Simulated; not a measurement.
# Timings for C4H8CuN4: PBE, PBE0 and more

C4H8CuN4 has 17 atoms, and is taken here with a charge of +1 and with spin multiplicity 1. A run at the PBE0-D4/def2-TZVP level (341 basis functions) took 11 s, on 4 threads of an Arm Neoverse V2.

Neighbour distances include: Cu–N 2.15 Å, Cu–C 1.94 Å, C–N 1.18 to 1.47 Å, C–C 1.53 Å. Single points, run with an electronic-structure code. Settings: no search from other starts. Each one ran with 4 threads of an Arm Neoverse V2.
- PBE-D4 (def2-TZVP, 341 functions; started from an earlier run): 6.0 s; energy −2015.93669 hartree, HOMO–LUMO gap 1.66 eV
- PBE0-D4 (def2-TZVP, 341 functions): 11 s; energy −2015.90844 hartree, HOMO–LUMO gap 3.43 eV
- PBE-QIDH (6-31G, 115 functions; 13 frozen orbitals): 4.4 s; energy −2014.75181 hartree

No ratio to PBE-D4/def2-TZVP is drawn for PBE0-D4/def2-TZVP or PBE-QIDH/6-31G, since the runs differ in settings.

The PBE0-D4/def2-TZVP run was launched with `dft run in.yaml --threads 4 --pin off --events-out ev --progress --plain --max-ram 6963MiB`.

Times are wall-clock times, each measured once on a host shared with other jobs, which makes it rough. The program was a development build of December 2026, and later builds may differ in speed. The results hold for the settings shown, and need not be converged.
